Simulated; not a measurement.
# Timings for C6H15BO3: PBE, PBE0 and more

C6H15BO3 has 25 atoms, and is taken here as neutral and with spin multiplicity 3, which need not be its ground state. A run at the PBE0-D4/def2-TZVP level (400 basis functions) finished in 16 s, on one NVIDIA H100 GPU and 2 threads of an AMD EPYC 7R13 (Zen 3). Every run below took under a minute.

Neighbour distances: C–O 1.42 Å, B–O 1.37 to 1.38 Å, C–C 1.52 Å, C–H 1.11 to 1.12 Å. Single points, run with an electronic-structure code. Settings: def2-TZVP (400 functions); unrestricted; no search from other starts. Each one ran with one NVIDIA H100 GPU and 2 threads of an AMD EPYC 7R13 (Zen 3).
- PBE-D4 (started from an earlier run): 11 s; energy −487.66438 hartree
- r²SCAN-D4 (started from an earlier run): 14 s; energy −487.97533 hartree
- PBE0-D4: 16 s; energy −487.67770 hartree

No ratio to PBE-D4 is drawn for r²SCAN-D4 or PBE0-D4, because of different settings or a start from an earlier run. A busy host probably lengthened the runs of PBE-D4 and PBE0-D4.

The PBE0-D4 run was launched with `dft run in.yaml --threads 2 --pin off --events-out ev --progress --plain --max-ram 32768MiB --backend cuda --devices 0, --max-vram 18GiB`.

Times are wall-clock times, each measured once on a host shared with other jobs, which makes it rough. Other jobs may have used the GPU too. The times of the program are those of a development build of December 2026. The results hold for the settings shown, and need not be converged.
